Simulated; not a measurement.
# GePH6Cl at 2 levels of theory: results, times and hardware

GePH6Cl has 9 atoms, and is taken here as neutral and with spin multiplicity 1. A geometry optimisation at the r²SCAN-D4/def2-SVP level (98 basis functions) finished in 18 s, on 4 threads of an Intel Xeon Platinum 8259CL (Cascade Lake). Every run below took under a minute.

Neighbour distances at the start: Ge–P 2.29 Å, Ge–H 1.53 to 1.54 Å, Cl–H 1.34 Å, P–H 1.43 Å. No bond of normal length joins GePH5 and HCl, which come within 2.62 Å. Geometry optimisation, computed with an electronic-structure code. Settings: def2-SVP (98 functions). r²SCAN-D4 took 18 s on 4 threads of an Intel Xeon Platinum 8259CL (Cascade Lake). Result: energy −2881.58205 hartree, dipole 2.55 D.

Neighbour distances at the start: Ge–P 2.29 Å, Ge–H 1.54 to 1.55 Å, Cl–H 1.34 Å, P–H 1.44 Å. No bond of normal length joins GePH5 and HCl, which come within 2.62 Å. Geometry optimisation, computed with an electronic-structure code. Settings: def2-SVP (98 functions). PBE took 14 s on 2 threads of an Intel Xeon Platinum 8259CL (Cascade Lake). Result: energy −2880.96160 hartree, dipole 2.62 D.

The r²SCAN-D4 run was launched with `dft run input.yaml --threads 4 --pin off --max-ram 5120MiB --backend cpu --events-out ev --progress --plain --runs-dir out`.

Each time is the wall time of a single run on a host shared with other jobs, which makes it rough. The times of the program are those of a development build of December 2026. Unless noted, its times include a search for a lower state from other starts. The results hold for the settings shown, and need not be converged.
